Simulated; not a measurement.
# CH2FNaS at 2 levels of theory: results, times and hardware

CH2FNaS has 6 atoms, and is taken here as neutral and with spin multiplicity 1. A run at the r²SCAN-D4/def2-SVP level (71 basis functions) finished in 3.9 s, on 2 threads of an AMD EPYC (Zen 3).

Neighbour distances include: Na–S 3.31 Å, C–S 1.64 Å, Na–F 1.80 Å, Na–C 2.53 Å. Single points, computed with an electronic-structure code. Each one ran with 2 threads of an AMD EPYC (Zen 3).

| Method | Basis | Energy (hartree) | Wall time | Notes |
| --- | --- | --- | --- | --- |
| r²SCAN-D4 | def2-SVP (71 functions) | −699.18190 | 3.9 s | no search from other starts |
| HF | STO-3G (30 functions) | −689.48599 | 0.70 s |  |

No ratio is drawn from the two times, since the runs differ in settings.

The r²SCAN-D4/def2-SVP run was launched with `dft run input.yaml --threads 2 --pin off --max-ram 4350MiB --events-out events.jsonl --progress --plain --runs-dir runs`.

Times are wall-clock times, each measured once on a host shared with other jobs, which makes it rough. The times of the program are those of a development build of December 2026. Unless noted, its times include a search for a lower state from other starts. Results belong to these settings; their convergence is not shown here.
